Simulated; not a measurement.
# C3H9BO3: results and run times by method

C3H9BO3 has 16 atoms, and is taken here with a charge of +1 and with spin multiplicity 2. A run at the CCSD(T)/def2-TZVPP level (343 basis functions) finished in 2.7 min, on one NVIDIA H100 GPU and 2 threads of an AMD EPYC 7R13 (Zen 3). Every run below took under five minutes.

Neighbour distances: C–O 1.41 Å, B–O 1.36 Å, C–H 1.09 Å. Single points, run with an electronic-structure code. Settings: unrestricted. Each run used one NVIDIA H100 GPU and 2 threads of an AMD EPYC 7R13 (Zen 3).

| Method | Basis | Energy (hartree) | Correlation energy (hartree) | Wall time | Notes |
| --- | --- | --- | --- | --- | --- |
| PBE-D4 | def2-TZVPP (343 functions) | −369.74158 | – | 44 s |  |
| r²SCAN-D4 | def2-TZVPP (343 functions) | −369.97665 | – | 30 s |  |
| B3LYP-D4 | def2-TZVPP (343 functions) | −370.19512 | – | 33 s |  |
| PBE0-D4 | def2-TZVPP (343 functions) | −369.74656 | – | 20 s |  |
| ωB97M-V | def2-TZVPP (343 functions) | −370.00638 | – | 44 s |  |
| B2PLYP | def2-TZVPP (343 functions) | −369.87272 | – | 49 s | 7 frozen orbitals |
| MP2 | def2-QZVPP (669 functions) | −369.42579 | −1.35954 | 40 s | 7 frozen orbitals |
| CCSD(T) | def2-TZVPP (343 functions) | −369.43194 | −1.38348 | 2.7 min | 7 frozen orbitals |

No ratio to PBE-D4/def2-TZVPP is drawn for the higher levels, because of different settings or searches for a lower state.

The CCSD(T)/def2-TZVPP run was launched with `dft run in.yaml --threads 2 --pin off --events-out ev --progress --plain --max-ram 32768MiB --backend cuda --devices 0, --max-vram 18GiB`.

Each time is the wall time of a single run on a host shared with other jobs, which makes it rough. Other jobs may have used the GPU too. The program was a development build of December 2026, and later builds may differ in speed. Unless noted, its times include a search for a lower state from other starts. Results belong to these settings; their convergence is not shown here.
